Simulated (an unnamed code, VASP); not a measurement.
# How long does r²SCAN take for BeGa17N18?

The system is a supercell of composition BeGa17N18. A relaxation of the atoms at the r²SCAN level (36 atoms, 2×2×2 shifted k mesh) needed 5.9 min in the unnamed code, on 8 threads of an Intel Xeon at 2.5 GHz (Skylake/Cascade Lake).

Starting cell: 36 atoms, edges of 7.567 Å, angles of 78.2°, 11.37 Å³ per atom. Relaxation of the atoms, computed with the unnamed code. Further output: populations. Settings: plane waves to 500 eV with PAW; a 2×2×2 shifted k mesh; spin-polarised. r²SCAN took 5.9 min on 8 threads of an Intel Xeon at 2.5 GHz (Skylake/Cascade Lake). Result: no gap, net moment 1.00 μB.

Another structure of this composition: 36 atoms, edges of 7.653 Å, angles of 78.2°, 11.76 Å³ per atom. Single point with forces, stress and populations, computed with VASP 6.6.1. Settings: plane waves to 520 eV with PAW (Be, Ga_d, N); a 2×2×2 shifted k mesh; spin-polarised; PBE. Result: no gap, pressure −3.0 GPa, largest force 0.015 eV/Å.

The r²SCAN run was launched with `dft run input.yaml --threads 8 --pin off --max-ram 20480MiB --backend cpu --events-out ev --progress --plain --runs-dir out`.

Each time is the wall time of a single run on a host shared with other jobs, which makes it rough. The unnamed code was a development build of December 2026, and later builds may differ in speed. With spin, its times can include a search for a lower state. Some runs may not have reached the lowest state. The results hold for the settings shown, and need not be converged.
